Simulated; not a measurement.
# Timings for CH5B3FN3O: r²SCAN, CCSD(T) and more

CH5B3FN3O (SMILES O=CB1NBNB(F)N1) has 14 atoms, and is taken here as neutral and with spin multiplicity 1. A run at the CCSD(T)/def2-SVP level (151 basis functions) needed 2.5 min, on 2 threads of an Intel Xeon at 2.5 GHz (Skylake/Cascade Lake). Every run below took under five minutes.

Neighbour distances include: C–O 1.22 Å, B–F 1.34 Å, B–N 1.42 to 1.43 Å, B–C 1.61 Å. Single points, run with an electronic-structure code. Each one ran with 2 threads of an Intel Xeon at 2.5 GHz (Skylake/Cascade Lake).
- MP2 (def2-TZVPP, 349 functions; 9 frozen orbitals): 49 s; energy −454.50969 hartree, correlation energy −1.51379 hartree
- CCSD(T) (def2-SVP, 151 functions; 9 frozen orbitals): 2.5 min; energy −453.76623 hartree, correlation energy −1.29715 hartree

No cost ratio is given, since the runs differ in settings.

Another geometry was used too. Neighbour distances include: C–O 1.21 Å, B–F 1.34 Å, B–N 1.41 to 1.42 Å, B–C 1.60 Å. Single point, computed with an electronic-structure code. Settings: def2-SVP (151 functions); no search from other starts. r²SCAN-D4 took 6.9 s on 2 threads of an Intel Xeon at 2.5 GHz (Skylake/Cascade Lake). Result: energy −454.72226 hartree, HOMO–LUMO gap 3.06 eV.

The CCSD(T)/def2-SVP run was launched with `dft run input.yaml --threads 2 --pin off --max-ram 5220MiB --events-out events.jsonl --progress --plain --runs-dir runs`.

Times are wall-clock times, each measured once on a host shared with other jobs, which makes it rough. The times of the program are those of a development build of December 2026. Unless noted, its times include a search for a lower state from other starts. The results hold for the settings shown, and need not be converged.
